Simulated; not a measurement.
# GaAlHS: results and run times by method

GaAlHS has 4 atoms, and is taken here with a charge of +1 and with spin multiplicity 3, which need not be its ground state. A run at the CCSD(T)/cc-pVDZ level (68 basis functions) took 60 s, on 1 thread of an Arm Neoverse V2. Every run below took under five minutes.

Neighbour distances: Ga–S 2.23 Å, Ga–Al 2.39 Å, Al–H 1.59 Å. Single points, computed with an electronic-structure code. Settings: cc-pVDZ (68 functions). Each one ran with 1 thread of an Arm Neoverse V2.
- HF (unrestricted): 14 s; energy −2562.99012 hartree
- CCSD(T) (24 frozen orbitals; unrestricted): 60 s; energy −2563.21709 hartree, correlation energy −0.22697 hartree
- BCCD(T) (24 frozen orbitals; restricted open-shell): 45 s; energy −2563.21705 hartree, correlation energy −0.23442 hartree

No ratio to HF is drawn for CCSD(T) or BCCD(T), because of different settings or searches for a lower state.

The CCSD(T) run was launched with `dft run in.yaml --threads 1 --pin off --events-out ev --progress --plain --max-ram 2393MiB`.

Each time is the wall time of a single run on a shared host, where other jobs can slow it. The times of the program are those of a development build of December 2026. Unless noted, its times include a search for a lower state from other starts. Results belong to these settings; their convergence is not shown here.
